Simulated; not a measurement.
Timings for C4H7FSi2: HF and r²SCAN

C4H7FSi2 (SMILES FC1=C([SiH3])C=C[SiH2]1) has 14 atoms, and is taken here as neutral and with spin multiplicity 1. A run at the r²SCAN-D4/def2-SVP level (141 basis functions) took 3.9 s, on 2 threads of an Arm Neoverse V2. Every run below took under ten seconds.

Neighbour distances include: Si–C 1.88 to 1.90 Å, C–F 1.35 Å, C–C 1.34 to 1.46 Å, Si–H 1.46 to 1.47 Å. Single points, computed with an electronic-structure code. Hardware for each run: 2 threads of an Arm Neoverse V2.

Method     Basis                     Energy (hartree)  HOMO–LUMO gap (eV)  Wall time  Notes
r²SCAN-D4  def2-SVP (141 functions)  −834.84628        3.22                3.9 s      no search from other starts
HF         STO-3G (50 functions)     −822.90568        –                   0.30 s

No ratio is drawn from the two times, since the runs differ in settings.

The r²SCAN-D4/def2-SVP run was launched with:
    dft run input.yaml --threads 2 --pin off --max-ram 5220MiB --events-out events.jsonl --progress --plain --runs-dir runs

Each time is the wall time of a single run on a shared host, where other jobs can slow it. The times of the program are those of a development build of December 2026. Unless noted, its times include a search for a lower state from other starts. Results belong to these settings; their convergence is not shown here.
